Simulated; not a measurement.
# The cost of calculations on AlSi2H3F2

AlSi2H3F2 (SMILES [F][Al]([F])[SiH]=[SiH2]) has 8 atoms, and is taken here as neutral and with spin multiplicity 3, which need not be its ground state. A run at the PBE0/def2-TZVPD level (236 basis functions) took 15 s, on 1 thread of an Intel Xeon 6975P-C (Granite Rapids). Every run below took under a minute.

Neighbour distances: Si–Si 2.21 Å, Al–Si 2.39 Å, Al–F 1.68 Å, Si–H 1.50 to 1.51 Å. Single point, run with an electronic-structure code. Settings: def2-TZVPD (236 functions); unrestricted. PBE0 took 15 s on 1 thread of an Intel Xeon 6975P-C (Granite Rapids). Result: energy −1022.52378 hartree.

Another geometry was used too. Neighbour distances: Si–Si 2.16 Å, Al–Si 2.36 Å, Al–F 1.66 Å, Si–H 1.49 Å. Single point, run with an electronic-structure code. Settings: def2-SVP (97 functions); unrestricted; no search from other starts. r²SCAN-D4 took 2.8 s on 1 thread of an Intel Xeon 6975P-C (Granite Rapids). Result: energy −1022.37509 hartree.

The PBE0/def2-TZVPD run was launched with `dft run input.yaml --threads 1 --pin off --max-ram 2610MiB --events-out events.jsonl --progress --plain --runs-dir runs`.

Each time is the wall time of a single run on a shared host, where other jobs can slow it. The program was a development build of December 2026, and later builds may differ in speed. Unless noted, its times include a search for a lower state from other starts. The results hold for the settings shown, and need not be converged.
